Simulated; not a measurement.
The cost of calculations on Na3Pb

Na3Pb has 4 atoms, and is taken here as neutral and with spin multiplicity 2. A run at the CCSD(T)/def2-SVP level (71 basis functions) finished in 3.1 s, on 4 threads of an AMD EPYC 9R45 (Zen 5), building on an earlier run.

Neighbour distances: Na–Pb 3.06 to 3.12 Å, Na–Na 3.49 to 3.50 Å. Single points, computed with an electronic-structure code. Settings: unrestricted; no search from other starts; core potential; started from an earlier run. Each one ran with 4 threads of an AMD EPYC 9R45 (Zen 5).

Method        Basis                      Energy (hartree)  Correlation energy (hartree)  Dipole (D)  Wall time  Notes
BLYP-D4       def2-TZVP (146 functions)  −679.77630        –                             –           1.1 s
PBE-D4        def2-TZVP (146 functions)  −679.48283        –                             –           1.0 s
r²SCAN-D4     def2-TZVP (146 functions)  −679.78825        –                             4.06        2.6 s      also forces
CAM-B3LYP-D4  def2-TZVP (146 functions)  −679.72336        –                             –           3.1 s
PBE0-D4       def2-TZVP (146 functions)  −679.49004        –                             –           1.4 s
ωB97X-V       def2-TZVP (146 functions)  −679.63451        –                             –           10 s
PBE-QIDH      def2-TZVP (146 functions)  −679.14418        –                             –           2.1 s      7 frozen orbitals
MP2           def2-TZVP (146 functions)  −678.33691        −0.89005                      –           1.1 s      7 frozen orbitals
RPA@PBE       def2-TZVP (146 functions)  −678.69376        −1.29519                      –           1.9 s      7 frozen orbitals
CCSD(T)       def2-SVP (71 functions)    −677.39699        −0.12987                      –           3.1 s      7 frozen orbitals

No ratio to PBE-D4/def2-TZVP is drawn for the higher levels, because of different settings or a start from an earlier run. ⟨S²⟩ of the unrestricted determinant reaches 2.05, against 0.75 for a pure spin state. The T1 diagnostic reaches 0.053, so coupled cluster is less dependable here than usual.

The CCSD(T)/def2-SVP run was launched with:
    dft run in.yaml --threads 4 --pin off --events-out ev --progress --plain --max-ram 3916MiB

Each time is the wall time of a single run on a shared host, where other jobs can slow it. The times of the program are those of a development build of December 2026. Results belong to these settings; their convergence is not shown here.
